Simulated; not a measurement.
# C5H5NOS at 3 levels of theory: results, times and hardware

C5H5NOS (SMILES CC1=CC(=O)NC1=S) has 13 atoms, and is taken here as neutral and with spin multiplicity 1. A run at the CCSD(T)/def2-SVP level (141 basis functions) finished in 35 s, on 4 threads of an Arm Neoverse V1.

Neighbour distances include: C–S 1.65 Å, C–O 1.22 Å, C–N 1.37 to 1.42 Å, C–C 1.36 to 1.50 Å. Single points, computed with an electronic-structure code. Each run used 4 threads of an Arm Neoverse V1.

| Method | Basis | Energy (hartree) | Correlation energy (hartree) | Wall time | Notes |
| --- | --- | --- | --- | --- | --- |
| MP2 | def2-TZVPP (329 functions) | −720.61577 | −1.38576 | 13 s | 12 frozen orbitals |
| CCSD(T) | def2-SVP (141 functions) | −719.94130 | −1.21385 | 35 s | 12 frozen orbitals |

No cost ratio is given, since the runs differ in settings.

Another geometry was used too. Neighbour distances include: C–S 1.63 Å, C–O 1.20 Å, C–N 1.36 to 1.40 Å, C–C 1.34 to 1.48 Å. Single point, computed with an electronic-structure code. Settings: def2-SVP (141 functions); no search from other starts. r²SCAN-D4 took 4.5 s on 2 threads of an Arm Neoverse V1. Result: energy −721.15675 hartree, HOMO–LUMO gap 1.96 eV.

The CCSD(T)/def2-SVP run was launched with `dft run input.yaml --threads 4 --pin off --max-ram 7830MiB --events-out events.jsonl --progress --plain --runs-dir runs`.

Times are wall-clock times, each measured once on a shared host, where other jobs can slow it. The program was a development build of December 2026, and later builds may differ in speed. Unless noted, its times include a search for a lower state from other starts. Results belong to these settings; their convergence is not shown here.
